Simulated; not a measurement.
# How long does r²SCAN take for CuGaP2H5?

CuGaP2H5 has 9 atoms, and is taken here with a charge of +1 and with spin multiplicity 1. A run at the r²SCAN-D4/def2-SVP level (124 basis functions) needed 4.5 s, on 2 threads of an Arm Neoverse V1. Every run below took under ten seconds.

Neighbour distances include: Cu–Ga 2.70 Å, Ga–P 2.43 Å, Cu–P 2.30 Å, P–P 2.22 Å. Single points, run with an electronic-structure code. Each run used 2 threads of an Arm Neoverse V1.

| Method | Basis | Energy (hartree) | Wall time | Notes |
| --- | --- | --- | --- | --- |
| r²SCAN-D4 | def2-SVP (124 functions) | −4250.07131 | 4.5 s | no search from other starts |
| HF | STO-3G (59 functions) | −4197.74008 | 5.7 s |  |

No ratio is drawn from the two times, since the runs differ in settings.

The r²SCAN-D4/def2-SVP run was launched with `dft run input.yaml --threads 2 --pin off --max-ram 4350MiB --events-out events.jsonl --progress --plain --runs-dir runs`.

Times are wall-clock times, each measured once on a shared host, where other jobs can slow it. The program was a development build of December 2026, and later builds may differ in speed. Unless noted, its times include a search for a lower state from other starts. Results belong to these settings; their convergence is not shown here.
